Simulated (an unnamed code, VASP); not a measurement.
# What PBE and HSE06 cost for Fe2O3

The system is a crystal of composition Fe2O3. A relaxation of cell and atoms at the HSE06 level (10 atoms, 3×3×3 k mesh) took 1.9 min in the unnamed code, on 8 threads of an Intel Xeon Platinum 8375C (Ice Lake).

Starting cell: 10 atoms, space group R-3c, edges of 5.435 Å, angles of 55.2°, 10.09 Å³ per atom. Relaxations of cell and atoms, computed with VASP 6.6.1. Further output: populations. Settings: plane waves to 600 eV with PAW (Fe, O); a 9×9×9 k mesh; spin-polarised.

| Method | Relaxed volume (Å³/atom) | Gap (eV) | Net moment (μB) | Notes |
| --- | --- | --- | --- | --- |
| LDA+U | 9.73 | 1.20 | 20.00 | U = 5.3 eV on Fe |
| PBE+U | 10.43 | 1.66 | 20.00 | U = 5.3 eV on Fe |
| r²SCAN+rVV10+U | 10.01 | 2.67 | 20.00 | U = 5.3 eV on Fe |

No ratio to PBE+U is drawn for r²SCAN+rVV10+U, because of possibly different numbers of steps. The cell relaxes to 10.01 Å³ per atom with r²SCAN+rVV10+U, against 10.43 with PBE+U.

The starting cell is the same as at the start above. Relaxations of cell and atoms, computed with the unnamed code. Further output: populations. Settings: plane waves to 420 eV with PAW; spin-polarised.

| Method | k mesh | Relaxed volume (Å³/atom) | Gap (eV) | Net moment (μB) | Wall time | Hardware | Notes |
| --- | --- | --- | --- | --- | --- | --- | --- |
| PBE | 6×6×6 | 8.75 | none | 4.00 | 3.9 min | 4 threads, Intel Xeon at 2.5 GHz (Skylake/Cascade Lake) |  |
| HSE06 | 3×3×3 | 10.04 | 3.56 | 0.00 | 1.9 min | 8 threads, Intel Xeon Platinum 8375C (Ice Lake) | also fields on a grid |

No ratio is drawn from the two times, since the runs differ in hardware and settings.

The HSE06 run was launched with `dft run input.yaml --threads 8 --pin off --max-ram 20480MiB --backend cpu --events-out ev --progress --plain --runs-dir out`.

Times are wall-clock times, each measured once on a shared host, where other jobs can slow it. The times of the unnamed code are those of a development build of December 2026. With spin, its times can include a search for a lower state. Gaps are read on the k mesh, which can miss the band edges. Some runs may not have reached the lowest state. Results belong to these settings; their convergence is not shown here.
